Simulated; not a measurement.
# LiNH2: results and run times by method

The system is a crystal of composition LiNH2. A run at the HSE06 level (16 atoms, 4×4×4 k mesh) needed 54 s, on one NVIDIA H100 GPU and 2 threads of an AMD EPYC 7R13 (Zen 3). Every run below took under a minute.

Cell: 16 atoms, space group I-4, edges of 6.202 Å, angles of 133°, 133° and 68.6°, 7.82 Å³ per atom. Single points with forces, stress and bands on a path, run with an electronic-structure code. Settings: no spin polarisation. Hardware for each run: one NVIDIA H100 GPU and 2 threads of an AMD EPYC 7R13 (Zen 3).

| Method | Basis | k mesh | Gap (eV) | Pressure (GPa) | Largest force (eV/Å) | Wall time |
| --- | --- | --- | --- | --- | --- | --- |
| PBE | PAW, 420 eV | 8×8×8 | 3.40 | 2.3 | 0.303 | 5.1 s |
| r²SCAN | PAW, 500 eV | 8×8×8 | 3.88 | 0.0 | 0.005 | 8.8 s |
| HSE06 | PAW, 420 eV | 4×4×4 | 4.88 | 0.0 | 0.124 | 54 s |
| PBE0 | PAW, 420 eV | 4×4×4 | 5.62 | 0.0 | 0.129 | 53 s |

No ratio to PBE is drawn for r²SCAN, HSE06 or PBE0, since the runs differ in settings.

Starting cell: 16 atoms, space group I-4, edges of 6.292 Å, angles of 133°, 133° and 68.7°, 8.18 Å³ per atom. Relaxation of cell and atoms, run with an electronic-structure code. Settings: plane waves to 500 eV with PAW; a 6×6×6 k mesh; no spin polarisation. r²SCAN took 13 s on one NVIDIA H100 GPU and 2 threads of an AMD EPYC 7R13 (Zen 3). Result: relaxed volume 7.82 Å³/atom, gap 3.88 eV.

Each time is the wall time of a single run on a host shared with other jobs, which makes it rough. Other jobs may have used the GPU too. The program was a development build of December 2026, and later builds may differ in speed. Gaps are read on the k mesh, which can miss the band edges. Results belong to these settings; their convergence is not shown here.
